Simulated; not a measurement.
# CH3CdFS: results and run times by method

CH3CdFS has 7 atoms, and is taken here with a charge of −1 and with spin multiplicity 2. A run at the PBE0/def2-TZVPD level (190 basis functions) needed 3.3 s, on 2 threads of an Intel Xeon 6975P-C (Granite Rapids). Every run below took under ten seconds.

Neighbour distances: Cd–S 2.33 Å, Cd–F 1.93 Å, C–S 1.83 Å, C–H 1.10 Å. Single point, run with an electronic-structure code. Settings: def2-TZVPD (190 functions); unrestricted; no search from other starts; core potential. PBE0 took 3.3 s on 2 threads of an Intel Xeon 6975P-C (Granite Rapids). Result: energy −705.54357 hartree.

Another geometry was used too. Neighbour distances: Cd–S 2.31 Å, Cd–F 1.94 Å, C–S 1.82 Å, C–H 1.09 Å. Single point with forces, run with an electronic-structure code. Settings: def2-mTZVP (102 functions); unrestricted; core potential. B97 took 7.0 s on 4 threads of an Arm Neoverse V2. Result: energy −705.72424 hartree.

The PBE0/def2-TZVPD run was launched with `dft run input.yaml --threads 2 --pin off --max-ram 5220MiB --events-out events.jsonl --progress --plain --runs-dir runs`.

Each time is the wall time of a single run on a host shared with other jobs, which makes it rough. The times of the program are those of a development build of December 2026. Unless noted, its times include a search for a lower state from other starts. Results belong to these settings; their convergence is not shown here.
